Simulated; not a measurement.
# How long does r²SCAN take for InSiNHCl?

InSiNHCl has 5 atoms, and is taken here as neutral and with spin multiplicity 1. A run at the r²SCAN-D4/def2-SVP level (81 basis functions) needed 1.6 s, on 2 threads of an Arm Neoverse V2.

Neighbour distances: In–N 2.12 Å, Si–Cl 2.05 Å, Si–N 1.60 Å, Si–H 1.45 Å. Single points, computed with an electronic-structure code. Each run used 2 threads of an Arm Neoverse V2.

| Method | Basis | Energy (hartree) | HOMO–LUMO gap (eV) | Wall time | Notes |
| --- | --- | --- | --- | --- | --- |
| r²SCAN-D4 | def2-SVP (81 functions) | −994.93401 | 3.52 | 1.6 s | no search from other starts; core potential |
| HF | STO-3G (51 functions) | −6477.34617 | – | 0.44 s |  |

No ratio is drawn from the two times, since the runs differ in settings.

The r²SCAN-D4/def2-SVP run was launched with `dft run input.yaml --threads 2 --pin off --max-ram 4350MiB --events-out events.jsonl --progress --plain --runs-dir runs`.

Each time is the wall time of a single run on a shared host, where other jobs can slow it. The times of the program are those of a development build of December 2026. Unless noted, its times include a search for a lower state from other starts. Results belong to these settings; their convergence is not shown here.
